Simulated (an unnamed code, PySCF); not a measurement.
# How long does CCSD(T) take for C2H7FOSi?

C2H7FOSi (SMILES OCC(F)[SiH3]) has 12 atoms, and is taken here as neutral and with spin multiplicity 1. A run at the CCSD(T)/def2-TZVPP level (264 basis functions) needed 5.6 min in the unnamed code, on 4 threads of an Arm Neoverse N1.

Neighbour distances include: Si–C 1.91 Å, C–F 1.41 Å, C–O 1.41 Å, C–C 1.51 Å. Single points, computed with the unnamed code. Each one ran with 4 threads of an Arm Neoverse N1.

| Method | Basis | Energy (hartree) | Correlation energy (hartree) | HOMO–LUMO gap (eV) | Dipole (D) | Wall time | Notes |
| --- | --- | --- | --- | --- | --- | --- | --- |
| PBE-D4 | def2-TZVPP (264 functions) | −544.64831 | – | 6.30 | 1.07 | 4.2 s | also forces |
| r²SCAN-D4 | def2-TZVPP (264 functions) | −544.92521 | – | 7.10 | 1.11 | 8.5 s | also forces |
| PBE0-D4 | def2-TZVPP (264 functions) | −544.68911 | – | 8.78 | – | 5.0 s |  |
| ωB97M-V | def2-TZVPP (264 functions) | −544.96221 | – | 12.72 | 1.15 | 20 s | also forces |
| ωB97X-V | def2-TZVPP (264 functions) | −544.95439 | – | 13.18 | – | 14 s |  |
| B2PLYP | def2-TZVPP (264 functions) | −544.77915 | – | – | – | 9.0 s | 9 frozen orbitals |
| MP2 | def2-QZVPP (508 functions) | −544.19804 | −1.03516 | – | – | 42 s | 9 frozen orbitals |
| CCSD(T) | def2-TZVPP (264 functions) | −544.18085 | −1.03849 | – | – | 5.6 min | 9 frozen orbitals |

With matching settings and hardware, r²SCAN-D4/def2-TZVPP took about 2.0 times as long as PBE-D4/def2-TZVPP, and ωB97M-V/def2-TZVPP about 4.6 times. No ratio to PBE-D4/def2-TZVPP is drawn for the other higher levels, since the runs differ in settings.

Another geometry was used too. Neighbour distances include: Si–C 1.92 Å, C–F 1.40 Å, C–O 1.40 Å, C–C 1.51 Å. NMR calculations, run with PySCF 2.14.0 (with in-house routines). Settings: pcSseg-2 (285 functions); density fitting. Hardware for each run: 1 thread of an Arm Neoverse N1.

| Method | Mean C shielding (ppm) | Mean H shielding (ppm) | HOMO–LUMO gap (eV) |
| --- | --- | --- | --- |
| PBE | 93.1 | 27.38 | 6.13 |
| B3LYP | 94.6 | 27.70 | 8.02 |

The CCSD(T)/def2-TZVPP run was launched with `dft run in.yaml --threads 4 --pin off --events-out ev --progress --plain --max-ram 10444MiB`.

Times are wall-clock times, each measured once on a host shared with other jobs, which makes it rough. The times of the unnamed code are those of a development build of December 2026. Unless noted, its times include a search for a lower state from other starts. Results belong to these settings; their convergence is not shown here.
